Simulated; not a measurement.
Al4BSbP2 at 2 levels of theory: results, times and hardware

The system is a crystal of composition Al4BSbP2. A run at the r²SCAN level (16 atoms, 4×6×6 k mesh) took 95 s, on 1 thread of an Intel Xeon 6975P-C (Granite Rapids).

Cell: 16 atoms, space group Pmn2_1, edges of 7.270, 6.947 and 6.610 Å, angles of 90°, 20.87 Å³ per atom. Single points with forces and stress, computed with an electronic-structure code. Settings: a 4×6×6 k mesh; no spin polarisation. Each one ran with 1 thread of an Intel Xeon 6975P-C (Granite Rapids).

Method  Basis        Gap (eV)  Pressure (GPa)  Largest force (eV/Å)  Wall time  Notes
PBE     PAW, 420 eV  none      0.0             0.012                 4.8 min    also bands on a path, DOS and populations
r²SCAN  PAW, 500 eV  none      −1.1            0.131                 95 s

No ratio is drawn from the two times, since the runs differ in settings.

The r²SCAN run was launched with:
    dft run input.yaml --threads 1 --pin off --max-ram 2560MiB --backend cpu --events-out ev --progress --plain --runs-dir out

Each time is the wall time of a single run on a host shared with other jobs, which makes it rough. The times of the program are those of a development build of December 2026. Results belong to these settings; their convergence is not shown here.
